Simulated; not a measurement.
# What PBE and CCSD(T) cost for C2H3LiO

C2H3LiO has 7 atoms, and is taken here as neutral and with spin multiplicity 1. A run at the CCSD(T)/def2-TZVPP level (154 basis functions) finished in 22 s, on 2 threads of an Arm Neoverse V2. Every run below took under a minute.

Neighbour distances include: C–C 1.20 Å, Li–O 1.62 Å, Li–C 2.26 Å, O–H 0.95 Å. Single points, computed with an electronic-structure code. Settings: def2-TZVPP (154 functions). Each one ran with 2 threads of an Arm Neoverse V2.
- PBE-D4: 1.3 s; energy −160.57976 hartree
- r²SCAN-D4: 2.6 s; energy −160.69269 hartree
- B3LYP-D4: 1.7 s; energy −160.80792 hartree
- PBE0-D4: 1.6 s; energy −160.58458 hartree, HOMO–LUMO gap 5.71 eV
- ωB97M-V: 6.0 s; energy −160.72160 hartree
- CCSD(T) (3 frozen orbitals): 22 s; energy −160.47106 hartree, correlation energy −0.65381 hartree

With matching settings and hardware, r²SCAN-D4 took about 2.0 times as long as PBE-D4, ωB97M-V about 4.6 times and CCSD(T) about 17 times.

The CCSD(T) run was launched with `dft run in.yaml --threads 2 --pin off --events-out ev --progress --plain --max-ram 4352MiB`.

Times are wall-clock times, each measured once on a host shared with other jobs, which makes it rough. The program was a development build of December 2026, and later builds may differ in speed. Unless noted, its times include a search for a lower state from other starts. Results belong to these settings; their convergence is not shown here.
